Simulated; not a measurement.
# Timings for C24H14: PBE, B3LYP and more

C24H14 has 38 atoms, and is taken here with a charge of +2 and with spin multiplicity 3, which need not be its ground state. A run at the B3LYP/def2-TZVP level (828 basis functions) finished in 3.3 min, on 8 threads of an Intel Xeon Platinum 8259CL (Cascade Lake). Every run below took under five minutes.

Neighbour distances: C–C 1.38 to 1.46 Å, C–H 1.09 Å. Single points, computed with an electronic-structure code. Settings: def2-TZVP (828 functions); unrestricted. Hardware for each run: 8 threads of an Intel Xeon Platinum 8259CL (Cascade Lake).

| Method | Energy (hartree) | Wall time |
| --- | --- | --- |
| PBE | −921.54640 | 2.0 min |
| B3LYP | −922.71857 | 3.3 min |
| PBE0 | −921.61574 | 4.4 min |

No ratio to PBE is drawn for B3LYP or PBE0, because of searches for a lower state.

The B3LYP run was launched with `dft run input.yaml --threads 8 --pin off --max-ram 20480MiB --backend cpu --events-out ev --progress --plain --runs-dir out`.

Times are wall-clock times, each measured once on a host shared with other jobs, which makes it rough. The program was a development build of December 2026, and later builds may differ in speed. Unless noted, its times include a search for a lower state from other starts. The results hold for the settings shown, and need not be converged.
